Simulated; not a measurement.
# AlSbH5Te at 2 levels of theory: results, times and hardware

AlSbH5Te (SMILES [SbH][AlH2-][TeH2+]) has 8 atoms, and is taken here as neutral and with spin multiplicity 2. A run at the r²SCAN-D4/def2-SVP level (95 basis functions) finished in 4.2 s, on 2 threads of an Arm Neoverse V1. Every run below took under ten seconds.

Neighbour distances include: Al–Te 2.81 Å, Al–Sb 2.61 Å, Te–H 1.63 to 1.64 Å, Sb–H 1.78 Å. Single points, computed with an electronic-structure code. Settings: unrestricted. Each one ran with 2 threads of an Arm Neoverse V1.

| Method | Basis | Energy (hartree) | Wall time | Notes |
| --- | --- | --- | --- | --- |
| r²SCAN-D4 | def2-SVP (95 functions) | −753.75183 | 4.2 s | no search from other starts; core potential |
| HF | STO-3G (68 functions) | −13040.37679 | 1.5 s |  |

No cost ratio is given, since the runs differ in settings.

The r²SCAN-D4/def2-SVP run was launched with `dft run input.yaml --threads 2 --pin off --max-ram 4350MiB --events-out events.jsonl --progress --plain --runs-dir runs`.

Times are wall-clock times, each measured once on a shared host, where other jobs can slow it. The program was a development build of December 2026, and later builds may differ in speed. Unless noted, its times include a search for a lower state from other starts. The results hold for the settings shown, and need not be converged.
